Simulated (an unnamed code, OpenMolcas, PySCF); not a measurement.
# How long does full CI take for CH3?

CH3 has 4 atoms, and is taken here with a charge of +2 and with spin multiplicity 2. A run at the full CI/3-21G level (15 basis functions) needed 0.16 s in the unnamed code, on 1 thread of an AMD EPYC 9R45 (Zen 5).

Neighbour distances: C–H 1.10 Å. Single points, run with the unnamed code. Settings: 3-21G (15 functions); unrestricted. Hardware for each run: 1 thread of an AMD EPYC 9R45 (Zen 5).

| Method | Energy (hartree) | Correlation energy (hartree) | Wall time | Notes |
| --- | --- | --- | --- | --- |
| PBE | −38.25343 | – | 0.82 s |  |
| SVWN5 | −37.90685 | – | 0.40 s |  |
| r²SCAN | −38.28307 | – | 1.8 s |  |
| HF | −38.09954 | – | 0.06 s |  |
| B3LYP | −38.31957 | – | 0.86 s |  |
| PBE0 | −38.26114 | – | 0.82 s |  |
| ωB97M-V | −38.29079 | – | 8.4 s |  |
| B2PLYP | −38.26127 | – | 0.92 s | 1 frozen orbital |
| MP2 | −38.14869 | −0.04916 | 0.06 s | 1 frozen orbital |
| RPA@PBE | −38.22696 | −0.13265 | 0.92 s | 1 frozen orbital |
| CCSD(T) | −38.16505 | −0.06551 | 0.10 s | 1 frozen orbital |
| CCSDT | −38.16528 | −0.06575 | 0.24 s | 1 frozen orbital |
| CCSDT(Q) | −38.16530 | −0.06577 | 0.28 s | 1 frozen orbital |
| CCSDTQ | −38.16530 | −0.06577 | 1.9 s | 1 frozen orbital |
| full CI | −38.16530 | – | 0.16 s | 1 frozen orbital |

No ratio to PBE is drawn for the higher levels, because of different settings or searches for a lower state. CCSDTQ lies 0.25 millihartree below CCSD(T).

The geometry is the same as above. Single points, computed with PySCF 2.14.0. Settings: 6-31G (15 functions); unrestricted. Each one ran with 1 thread of an Arm Neoverse V1.

| Method | Energy (hartree) | Correlation energy (hartree) | Notes |
| --- | --- | --- | --- |
| PBE | −38.46932 | – |  |
| r²SCAN | −38.49927 | – |  |
| PBE0 | −38.47597 | – |  |
| B2PLYP | −38.47430 | – | 1 frozen orbital |
| MP2 | −38.35852 | −0.04676 | 1 frozen orbital |
| CISD | −38.37358 | −0.06182 | 1 frozen orbital |
| CCSD(T) | −38.37504 | −0.06329 | 1 frozen orbital |
| CCSDT | −38.37528 | −0.06352 | 1 frozen orbital |

CCSDT lies 0.24 millihartree below CCSD(T).

The geometry is the same as above. Single points, run with OpenMolcas 26.06. Settings: 3-21G (15 functions). Each one ran with 1 thread of an Arm Neoverse V1.

| Method | Energy (hartree) | Notes |
| --- | --- | --- |
| PBE | −38.25332 | unrestricted |
| r²SCAN | −38.28308 | unrestricted |
| HF | −38.09954 | unrestricted |
| B3LYP | −38.31957 | unrestricted |
| CCSD(T) | −38.16501 | 1 frozen orbital; restricted open-shell |

The full CI/3-21G run was launched with `dft run run.yaml --threads 1 --pin off --max-ram 2610MiB --events-out events.jsonl --progress --plain --runs-dir runs`.

Times are wall-clock times, each measured once on a host shared with other jobs, which makes it rough. The times of the unnamed code are those of a development build of December 2026. Unless noted, its times include a search for a lower state from other starts. Results belong to these settings; their convergence is not shown here.
